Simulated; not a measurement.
# The cost of calculations on BNO

BNO (SMILES [N][B][O]) has 3 atoms, and is taken here as neutral and with spin multiplicity 3, which need not be its ground state. A run at the CCSD(T)/def2-TZVPP level (93 basis functions) took 13 s, on 1 thread of an Intel Xeon at 2.5 GHz (Skylake/Cascade Lake). Every run below took under a minute.

Neighbour distances: B–O 1.22 Å, B–N 1.42 Å. Single points, computed with an electronic-structure code. Settings: unrestricted. Hardware for each run: 1 thread of an Intel Xeon at 2.5 GHz (Skylake/Cascade Lake).

| Method | Basis | Energy (hartree) | Correlation energy (hartree) | Dipole (D) | Wall time | Notes |
| --- | --- | --- | --- | --- | --- | --- |
| PBE0 | def2-TZVPD (114 functions) | −154.64272 | – | 1.17 | 6.0 s | also forces |
| CCSD(T) | def2-TZVPP (93 functions) | −154.52268 | −0.47612 | – | 13 s | 3 frozen orbitals |

No cost ratio is given, since the runs differ in settings.

The CCSD(T)/def2-TZVPP run was launched with `dft run input.yaml --threads 1 --pin off --max-ram 2610MiB --events-out events.jsonl --progress --plain --runs-dir runs`.

Each time is the wall time of a single run on a host shared with other jobs, which makes it rough. The times of the program are those of a development build of December 2026. Unless noted, its times include a search for a lower state from other starts. The results hold for the settings shown, and need not be converged.
